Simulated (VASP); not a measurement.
How long does HSE06 take for BeB?

The system is a periodic cell of composition BeB. A run at the HSE06 level (2 atoms, 6×6×6 k mesh) needed 3.7 min in VASP, with 1 MPI rank on an Intel Xeon.

Cell: 2 atoms, edges of 2.679 Å, angles of 60.8°, 6.92 Å³ per atom. Single points with forces and stress, computed with VASP 6.6.1. Settings: plane waves to 520 eV with PAW (B, Be); no spin polarisation.

Method  k mesh    Gap (eV)  Pressure (GPa)  Largest force (eV/Å)  Wall time  Hardware
PBE     12×12×12  none      90.4            0.017                 13 s       1 MPI rank, Intel Xeon Platinum 8375C (Ice Lake)
HSE06   6×6×6     none      90.0            0.067                 3.7 min    1 MPI rank, Intel Xeon

No ratio is drawn from the two times, since the runs differ in hardware and settings. The time of HSE06 includes a first step with PBE, which took 8.4 s.

Each step of the HSE06 run was launched with:
    mpirun -np 1 vasp_std > vasp.out

Times are wall-clock times, each measured once on a host shared with other jobs, which makes it rough. The 6×6×6 mesh is coarse, and a denser one would cost more. The results hold for the settings shown, and need not be converged.
